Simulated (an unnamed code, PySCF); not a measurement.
# C5H14OSi: results and run times by method

C5H14OSi (SMILES CCO[Si](C)(C)C) has 21 atoms, and is taken here as neutral and with spin multiplicity 1. A run at the CCSD(T)/def2-TZVPP level (424 basis functions) finished in 30 s in the unnamed code, on one NVIDIA H100 GPU and 2 threads of an AMD EPYC 7R13 (Zen 3).

Neighbour distances include: Si–O 1.65 Å, Si–C 1.86 to 1.87 Å, C–O 1.41 Å, C–C 1.51 Å. Single points, computed with the unnamed code. Each one ran with one NVIDIA H100 GPU and 2 threads of an AMD EPYC 7R13 (Zen 3).

| Method | Basis | Energy (hartree) | Correlation energy (hartree) | HOMO–LUMO gap (eV) | Dipole (D) | Wall time | Notes |
| --- | --- | --- | --- | --- | --- | --- | --- |
| LDA | def2-TZVPP (424 functions) | −560.26884 | – | 6.21 | – | 3.3 s |  |
| revPBE-D4 | def2-TZVPP (424 functions) | −563.76985 | – | 6.28 | – | 8.0 s |  |
| B97M-V | def2-TZVPP (424 functions) | −563.79027 | – | 6.79 | – | 7.5 s |  |
| r²SCAN-D4 | def2-TZVPP (424 functions) | −563.69270 | – | 7.31 | 0.88 | 7.5 s | also forces |
| HSE06-D4 | def2-TZVPP (424 functions) | −563.41427 | – | 7.72 | – | 8.0 s |  |
| PBE0-D4 | def2-TZVPP (424 functions) | −563.43836 | – | 8.49 | – | 7.0 s |  |
| r²SCAN0-D4 | def2-TZVPP (424 functions) | −563.66567 | – | 9.21 | – | 8.0 s |  |
| B2PLYP | def2-TZVPP (424 functions) | −563.51159 | – | – | – | 8.0 s | 11 frozen orbitals |
| MP2 | def2-QZVPP (832 functions) | −562.84304 | −1.33073 | – | – | 9.5 s | 11 frozen orbitals |
| RPA@PBE | def2-TZVPP (424 functions) | −563.51226 | −2.09634 | – | – | 9.0 s | 11 frozen orbitals |
| CCSD(T) | def2-TZVPP (424 functions) | −562.86211 | −1.37217 | – | – | 30 s | 11 frozen orbitals |

No ratio to LDA/def2-TZVPP is drawn for the higher levels, because of different settings or a GPU on a shared host.

Another geometry was used too. Neighbour distances include: Si–O 1.63 Å, Si–C 1.90 to 1.91 Å, C–O 1.40 Å, C–C 1.52 Å. NMR calculations with field gradients, computed with PySCF 2.14.0 (with in-house routines). Settings: density fitting. Each run used 1 thread of an Arm Neoverse N1.

| Method | Basis | Mean C shielding (ppm) | Mean H shielding (ppm) | HOMO–LUMO gap (eV) | Notes |
| --- | --- | --- | --- | --- | --- |
| KT3 | 6-31G* (130 functions) | 177.1 | 31.70 | 7.31 |  |
| PBE0 | pcSseg-1 (196 functions) | 170.6 | 30.87 | 8.77 | also fields on a grid |

The CCSD(T)/def2-TZVPP run was launched with `dft run in.yaml --threads 2 --pin off --events-out ev --progress --plain --max-ram 32768MiB --backend cuda --devices 0, --max-vram 18GiB`.

Times are wall-clock times, each measured once on a shared host, where other jobs can slow it. Other jobs may have used the GPU too. The times of the unnamed code are those of a development build of December 2026. Unless noted, its times include a search for a lower state from other starts. Results belong to these settings; their convergence is not shown here.
